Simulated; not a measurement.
# How long does RPA@PBE take for C3H9CeN6?

C3H9CeN6 has 19 atoms, and is taken here as neutral and with spin multiplicity 2. A run at the RPA@PBE/def2-SVP level (249 basis functions) took 1.8 min, on 4 threads of an Arm Neoverse V1, building on an earlier run. Every run below took under five minutes.

Neighbour distances include: Ce–N 2.48 Å, Ce–C 2.88 Å, C–N 1.33 Å, N–H 1.02 Å. Single points, computed with an electronic-structure code. Settings: unrestricted; no search from other starts; core potential; started from an earlier run. Hardware for each run: 4 threads of an Arm Neoverse V1.
- PBE-D4 (def2-SVP, 249 functions): 43 s; energy −922.61204 hartree
- r²SCAN-D4 (def2-TZVP, 426 functions): 3.2 min; energy −923.53160 hartree
- PBE0-D4 (def2-SVP, 249 functions): 73 s; energy −922.61349 hartree
- MP2 (def2-SVP, 249 functions; 13 frozen orbitals): 88 s; energy −921.22635 hartree, correlation energy −2.24707 hartree
- RPA@PBE (def2-SVP, 249 functions; 13 frozen orbitals): 1.8 min; energy −922.09037 hartree, correlation energy −3.25495 hartree

No ratio to PBE-D4/def2-SVP is drawn for the higher levels, because of different settings or a start from an earlier run.

The RPA@PBE/def2-SVP run was launched with `dft run in.yaml --threads 4 --pin off --events-out ev --progress --plain --max-ram 6963MiB`.

Times are wall-clock times, each measured once on a host shared with other jobs, which makes it rough. The program was a development build of December 2026, and later builds may differ in speed. Results belong to these settings; their convergence is not shown here.
